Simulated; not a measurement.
NbHSOClF at 6 levels of theory: results, times and hardware

NbHSOClF has 6 atoms, and is taken here with a charge of +1 and with spin multiplicity 2. A run at the CCSD(T)/def2-SVP level (100 basis functions) took 8.7 min, on 1 thread of an Arm Neoverse V2.

Neighbour distances include: Nb–Cl 2.28 Å, Nb–S 2.13 Å, Nb–F 1.85 Å, Nb–O 1.86 Å. Single points, computed with an electronic-structure code. Settings: def2-SVP (100 functions); unrestricted; core potential.

Method   Energy (hartree)  Correlation energy (hartree)  Wall time  Hardware                   Notes
PBE      −1090.02102       –                             61 s       1 thread, Arm Neoverse N1
SVWN5    −1086.41126       –                             30 s       1 thread, Arm Neoverse N1
r²SCAN   −1090.41764       –                             3.6 min    1 thread, Arm Neoverse N1
HF       −1087.73356       –                             57 s       1 thread, Arm Neoverse N1
MP2      −1088.67861       −0.94505                      68 s       1 thread, Arm Neoverse N1  12 frozen orbitals
CCSD(T)  −1088.72275       −0.98919                      8.7 min    1 thread, Arm Neoverse V2  12 frozen orbitals

No ratio to PBE is drawn for r²SCAN, MP2 or CCSD(T), because of different hardware or settings or searches for a lower state. MP2 gives 96 % of the correlation energy of CCSD(T).

The CCSD(T) run was launched with:
    dft run in.yaml --threads 1 --pin off --max-ram 2610MiB --events-out events.jsonl --progress --plain --runs-dir runs

Each time is the wall time of a single run on a host shared with other jobs, which makes it rough. The program was a development build of December 2026, and later builds may differ in speed. Unless noted, its times include a search for a lower state from other starts. The results hold for the settings shown, and need not be converged.
